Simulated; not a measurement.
# How long does CCSD(T) take for CH4AlClSi?

CH4AlClSi (SMILES C[SiH-][Al+][Cl]) has 8 atoms, and is taken here as neutral and with spin multiplicity 1. A run at the CCSD(T)/def2-SVP level (88 basis functions) finished in 6.6 s, on 1 thread of an AMD EPYC (Zen 3). Every run below took under a minute.

Neighbour distances include: Al–Cl 2.11 Å, Al–Si 2.40 Å, Si–C 1.92 Å, Si–H 1.53 Å. Single points, run with an electronic-structure code. Each run used 1 thread of an AMD EPYC (Zen 3).
- MP2 (def2-TZVPP, 213 functions; 16 frozen orbitals): 10 s; energy −1031.15322 hartree, correlation energy −0.55325 hartree
- CCSD(T) (def2-SVP, 88 functions; 16 frozen orbitals): 6.6 s; energy −1030.71106 hartree, correlation energy −0.49801 hartree

No cost ratio is given, since the runs differ in settings.

Another geometry was used too. Neighbour distances include: Al–Cl 2.06 Å, Al–Si 2.38 Å, Si–C 1.94 Å, Si–H 1.54 Å. Single point, run with an electronic-structure code. Settings: def2-SVP (88 functions); no search from other starts. r²SCAN-D4 took 6.0 s on 1 thread of an AMD EPYC (Zen 3). Result: energy −1032.19585 hartree.

The CCSD(T)/def2-SVP run was launched with `dft run input.yaml --threads 1 --pin off --max-ram 2610MiB --events-out events.jsonl --progress --plain --runs-dir runs`.

Each time is the wall time of a single run on a host shared with other jobs, which makes it rough. The times of the program are those of a development build of December 2026. Unless noted, its times include a search for a lower state from other starts. Results belong to these settings; their convergence is not shown here.
